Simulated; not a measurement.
# The cost of calculations on In2H4Br2

In2H4Br2 has 8 atoms, and is taken here with a charge of +1 and with spin multiplicity 2. A run at the CCSD(T)/def2-TZVPP level (252 basis functions) took 33 s, on one NVIDIA H100 GPU and 2 threads of an AMD EPYC 7R13 (Zen 3). Every run below took under ten minutes.

Neighbour distances: In–Br 2.70 Å, In–H 1.70 Å. Single points, run with an electronic-structure code. Settings: unrestricted; core potential.

| Method | Basis | Energy (hartree) | Correlation energy (hartree) | Wall time | Hardware | Notes |
| --- | --- | --- | --- | --- | --- | --- |
| PBE-D4 | def2-TZVPP (252 functions) | −5529.97819 | – | 51 s | 2 threads, AMD EPYC 7R13 (Zen 3) |  |
| r²SCAN-D4 | def2-TZVPP (252 functions) | −5530.86229 | – | 95 s | 2 threads, AMD EPYC 7R13 (Zen 3) |  |
| B3LYP-D4 | def2-TZVPP (252 functions) | −5530.94594 | – | 2.4 min | 2 threads, AMD EPYC 7R13 (Zen 3) |  |
| PBE0-D4 | def2-TZVPP (252 functions) | −5530.14330 | – | 81 s | 2 threads, AMD EPYC 7R13 (Zen 3) |  |
| ωB97M-V | def2-TZVPP (252 functions) | −5530.31369 | – | 6.6 min | 2 threads, AMD EPYC 7R13 (Zen 3) |  |
| B2PLYP | def2-TZVPP (252 functions) | −5529.52652 | – | 4.1 min | 2 threads, AMD EPYC 7R13 (Zen 3) | 26 frozen orbitals |
| MP2 | def2-QZVPP (462 functions) | −5527.56551 | −2.12601 | 57 s | 1 × NVIDIA H100 + 2 threads, AMD EPYC 7R13 (Zen 3) | 26 frozen orbitals |
| CCSD(T) | def2-TZVPP (252 functions) | −5526.51743 | −1.18024 | 33 s | 1 × NVIDIA H100 + 2 threads, AMD EPYC 7R13 (Zen 3) | 26 frozen orbitals |

No ratio to PBE-D4/def2-TZVPP is drawn for the higher levels, because of different hardware or settings or searches for a lower state. The T1 diagnostic reaches 0.046, so coupled cluster is less dependable here than usual. A busy host probably lengthened the runs of MP2/def2-QZVPP and CCSD(T)/def2-TZVPP.

The CCSD(T)/def2-TZVPP run was launched with `dft run in.yaml --threads 2 --pin off --events-out ev --progress --plain --max-ram 32768MiB --backend cuda --devices 0, --max-vram 18GiB`.

Times are wall-clock times, each measured once on a host shared with other jobs, which makes it rough. Other jobs may have used the GPU too. The times of the program are those of a development build of December 2026. Unless noted, its times include a search for a lower state from other starts. The results hold for the settings shown, and need not be converged.
